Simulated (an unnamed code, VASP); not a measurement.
# HfO2 at 3 levels of theory: results, times and hardware

The system is a crystal of composition HfO2. A run at the HSE06 level (12 atoms, 5×5×5 k mesh) finished in 25 min in the unnamed code, on one NVIDIA GB300 GPU and 8 threads of an Arm Neoverse V2.

Cell: 12 atoms, space group P2_1/c, edges of 5.096, 5.177 and 5.271 Å, angles of 90°, 99.6° and 90°, 11.42 Å³ per atom. Single points with forces, bands on a path and populations, computed with the unnamed code. Settings: a 5×5×5 k mesh; no spin polarisation.
- PBE (plane waves to 420 eV with PAW): 26 s on one NVIDIA H100 GPU and 2 threads of an AMD EPYC 7R13 (Zen 3); gap 4.13 eV, largest force 0.082 eV/Å
- r²SCAN (plane waves to 500 eV with PAW): 8.3 s on one NVIDIA GB300 GPU and 8 threads of an Arm Neoverse V2; gap 4.64 eV, largest force 0.094 eV/Å
- HSE06 (plane waves to 420 eV with PAW): 25 min on one NVIDIA GB300 GPU and 8 threads of an Arm Neoverse V2; gap 5.74 eV, largest force 0.170 eV/Å

No ratio to PBE is drawn for r²SCAN or HSE06, since the runs differ in hardware or settings. The gap is 1.61 eV wider with HSE06 than with PBE.

Starting cell: 12 atoms, space group P2_1/c, edges of 5.094, 5.151 and 5.276 Å, angles of 90°, 99.6° and 90°, 11.38 Å³ per atom. Relaxations of cell and atoms, run with VASP 6.6.1. Settings: no spin polarisation.
- PBE (plane waves to 600 eV with PAW (Hf_pv, O); 4×4×4 mesh): relaxed volume 11.64 Å³/atom, gap 4.03 eV
- r²SCAN (plane waves to 660 eV with PAW (Hf_pv, O); 5×5×5 mesh): relaxed volume 11.36 Å³/atom, gap 4.66 eV

The HSE06 run was launched with `dft run in.yaml --threads 8 --pin off --max-ram 76000MiB --runs-dir r --events-out ev --progress --plain --backend cuda --devices 0,`.

Times are wall-clock times, each measured once on a shared host, where other jobs can slow it. Other jobs may have used the GPU too. The times of the unnamed code are those of a development build of December 2026. Gaps are read on the k mesh, which can miss the band edges. The results hold for the settings shown, and need not be converged.
